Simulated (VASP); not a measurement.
# How long does HSE06 take for LiZnF6?

The system is a crystal of composition LiZnF6. A run at the HSE06 level (8 atoms, 3×3×3 k mesh) took 52 min in VASP, with 1 MPI rank on an Intel Xeon Platinum 8559C (Emerald Rapids).

Cell: 8 atoms, space group R-3, edges of 5.056 Å, angles of 62.2°, 11.98 Å³ per atom. Single point with forces and stress, computed with VASP 6.6.1. Settings: plane waves to 520 eV with PAW (F, Li_sv, Zn); a 6×6×6 k mesh; no spin polarisation. PBE took 5.0 min with 1 MPI rank on an Intel Xeon Platinum 8375C (Ice Lake). Result: no gap, largest force 0.135 eV/Å.

Another cell: 8 atoms, space group R-3, edges of 5.214, 5.214 and 5.498 Å, angles of 61.7°, 118.3° and 120°, 13.54 Å³ per atom. Single point with forces and stress, computed with VASP 6.6.1. Settings: plane waves to 650 eV with PAW (F, Li_sv, Zn); a 3×3×3 k mesh; no spin polarisation. HSE06 took 52 min with 1 MPI rank on an Intel Xeon Platinum 8559C (Emerald Rapids). Result: no gap, pressure −1.5 GPa, largest force 0.594 eV/Å.

The forces show that the atoms are well away from equilibrium. The time of HSE06 includes a first step with PBE, which took 44 s.

Each step of the HSE06 run was launched with `mpirun -np 1 vasp_std > vasp.out`.

Each time is the wall time of a single run on a host shared with other jobs, which makes it rough. The 3×3×3 mesh is coarse, and a denser one would cost more. The results hold for the settings shown, and need not be converged.
